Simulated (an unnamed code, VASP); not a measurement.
# The cost of calculations on Y

The system is a crystal of composition Y. A run at the r²SCAN level (4 atoms, 12×12×12 k mesh) needed 6.4 min in VASP, with 1 MPI rank on an Intel Xeon.

Starting cell: 6 atoms, space group I4/mcm, edges of 6.480 Å, angles of 103.1°, 103.1° and 123.1°, 33.40 Å³ per atom. Relaxation of cell and atoms, computed with the unnamed code. Further output: fields on a grid. Settings: plane waves to 420 eV with PAW; an 8×8×8 k mesh; no spin polarisation; PBE. Result: relaxed volume 32.92 Å³/atom, no gap.

Another cell: 4 atoms, space group I4/mcm, edges of 4.123 Å, angles of 108.7°, 108.7° and 111.1°, 13.48 Å³ per atom. Single point with forces, stress and fields on a grid, computed with VASP 6.6.1. Settings: plane waves to 520 eV with PAW (Y_sv); a 12×12×12 k mesh; no spin polarisation. r²SCAN took 6.4 min with 1 MPI rank on an Intel Xeon. Result: no gap, pressure 139.7 GPa.

The time of r²SCAN includes a first step with PBE, which took 1.9 min.

Each step of the r²SCAN run was launched with `mpirun -np 1 vasp_std > vasp.out`.

Times are wall-clock times, each measured once on a shared host, where other jobs can slow it. The unnamed code was a development build of December 2026. Results belong to these settings; their convergence is not shown here.
